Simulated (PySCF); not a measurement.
# How long does MP2 take for C3H8N2?

C3H8N2 (SMILES NC1CNC1) has 13 atoms, and is taken here as neutral and with spin multiplicity 1. A run at the MP2/6-311G** level (138 basis functions) took 45 s in PySCF, on 1 thread of an Arm Neoverse V2. Every run below took under a minute.

Neighbour distances: C–N 1.44 to 1.47 Å, C–C 1.54 to 1.55 Å, N–H 1.01 to 1.02 Å, C–H 1.09 to 1.10 Å. Single points with forces, run with PySCF 2.14.0. Each run used 1 thread of an Arm Neoverse V2.

| Method | Basis | Energy (hartree) | Correlation energy (hartree) | HOMO–LUMO gap (eV) | Dipole (D) | Wall time | Notes |
| --- | --- | --- | --- | --- | --- | --- | --- |
| BLYP | def2-SVP (110 functions) | −228.30040 | – | 5.41 | 1.67 | 46 s |  |
| PBE | def2-SVP (110 functions) | −228.12464 | – | 5.57 | 1.71 | 47 s |  |
| HF | def2-SVP (110 functions) | −226.93973 | – | 14.72 | 1.89 | 9.6 s |  |
| B3LYP | 6-31G* (91 functions) | −228.58147 | – | 7.99 | 1.86 | 36 s | Cartesian functions |
| PBE0 | def2-SVP (110 functions) | −228.15561 | – | 7.99 | 1.79 | 45 s |  |
| MP2 | 6-311G** (138 functions) | −227.96732 | −0.80206 | – | – | 45 s | 5 frozen orbitals |

With matching settings and hardware, PBE0/def2-SVP took about as long as PBE/def2-SVP. No ratio to PBE/def2-SVP is drawn for B3LYP/6-31G* or MP2/6-311G**, since the runs differ in settings.

The MP2/6-311G** run was launched with `OMP_NUM_THREADS=1 python calc.py`.

Times are wall-clock times, each measured once on a host shared with other jobs, which makes it rough. Results belong to these settings; their convergence is not shown here.
